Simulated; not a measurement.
Timings for C4H9ClGeO: LDA, CCSD(T) and more

C4H9ClGeO (SMILES CC(C)(C)[O][Ge][Cl]) has 16 atoms, and is taken here as neutral and with spin multiplicity 1. A run at the CCSD(T)/def2-TZVPP level (371 basis functions) took 17 s, on one NVIDIA H100 GPU and 4 threads of an AMD EPYC 7R13 (Zen 3). Every run below took under a minute.

Neighbour distances include: Ge–Cl 2.23 Å, Ge–O 1.75 Å, C–O 1.44 Å, C–C 1.52 Å. Single points, run with an electronic-structure code. Each run used one NVIDIA H100 GPU and 4 threads of an AMD EPYC 7R13 (Zen 3).

Method     Basis                       Energy (hartree)  Correlation energy (hartree)  HOMO–LUMO gap (eV)  Dipole (D)  Wall time  Notes
LDA        def2-TZVPP (371 functions)  −2763.79142       –                             3.65                –           2.7 s
BLYP-D4    def2-TZVPP (371 functions)  −2770.44515       –                             3.68                –           7.0 s
B97M-V     def2-TZVPP (371 functions)  −2769.93310       –                             4.11                –           9.0 s
r²SCAN-D4  def2-TZVPP (371 functions)  −2770.28627       –                             4.03                1.76        7.0 s      also forces
HSE06-D4   def2-TZVPP (371 functions)  −2769.75882       –                             4.83                –           7.5 s
LC-ωPBE    def2-TZVPP (371 functions)  −2769.90544       –                             10.30               –           10 s
PBE0-D4    def2-TZVPP (371 functions)  −2769.78006       –                             5.60                –           6.5 s
B2PLYP     def2-TZVPP (371 functions)  −2769.76077       –                             –                   –           8.0 s      19 frozen orbitals
MP2        def2-QZVPP (714 functions)  −2768.39217       −1.70644                      –                   –           11 s       19 frozen orbitals
RPA@PBE    def2-TZVPP (371 functions)  −2768.72069       −2.19532                      –                   –           9.0 s      19 frozen orbitals
CCSD(T)    def2-TZVPP (371 functions)  −2768.09308       −1.47290                      –                   –           17 s       19 frozen orbitals

No ratio to LDA/def2-TZVPP is drawn for the higher levels, because of different settings or a GPU on a shared host.

The CCSD(T)/def2-TZVPP run was launched with:
    dft run in.yaml --threads 4 --pin off --events-out ev --progress --plain --max-ram 66560MiB --backend cuda --devices 0, --max-vram 37GiB

Each time is the wall time of a single run on a host shared with other jobs, which makes it rough. Other jobs may have used the GPU too. The times of the program are those of a development build of December 2026. Unless noted, its times include a search for a lower state from other starts. The results hold for the settings shown, and need not be converged.
